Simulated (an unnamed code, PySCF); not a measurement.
# How long does CCSD(T) take for C3H2ClF?

C3H2ClF (SMILES FC1(Cl)C=C1) has 7 atoms, and is taken here as neutral and with spin multiplicity 1. A run at the CCSD(T)/def2-SVP level (84 basis functions) took 3.6 s in the unnamed code, on 2 threads of an Intel Xeon at 2.7 GHz.

Neighbour distances: C–Cl 1.79 Å, C–F 1.36 Å, C–C 1.32 to 1.45 Å, C–H 1.09 Å. Single points, run with the unnamed code. Hardware for each run: 2 threads of an Intel Xeon at 2.7 GHz.
- MP2 (def2-TZVPP, 194 functions; 9 frozen orbitals): 3.6 s; energy −674.60644 hartree, correlation energy −0.90395 hartree
- CCSD(T) (def2-SVP, 84 functions; 9 frozen orbitals): 3.6 s; energy −674.04808 hartree, correlation energy −0.76010 hartree

No ratio is drawn from the two times, since the runs differ in settings.

Another geometry was used too. Neighbour distances: C–Cl 1.77 Å, C–F 1.37 Å, C–C 1.31 to 1.47 Å, C–H 1.06 Å. NMR calculation, run with PySCF 2.14.0 (with in-house routines). Settings: pcSseg-1 (102 functions); density fitting; PBE0. Result: mean C shielding 63.1 ppm, mean H shielding 23.58 ppm, HOMO–LUMO gap 7.32 eV.

Neighbour distances: C–Cl 1.77 Å, C–F 1.37 Å, C–C 1.31 to 1.47 Å, C–H 1.06 Å. Single point, computed with the unnamed code. Settings: def2-SVP (84 functions); no search from other starts. r²SCAN-D4 took 1.0 s on 2 threads of an Intel Xeon at 2.7 GHz. Result: energy −675.01898 hartree.

The CCSD(T)/def2-SVP run was launched with `dft run input.yaml --threads 2 --pin off --max-ram 4350MiB --events-out events.jsonl --progress --plain --runs-dir runs`.

Times are wall-clock times, each measured once on a host shared with other jobs, which makes it rough. The unnamed code was a development build of December 2026, and later builds may differ in speed. Unless noted, its times include a search for a lower state from other starts. Results belong to these settings; their convergence is not shown here.
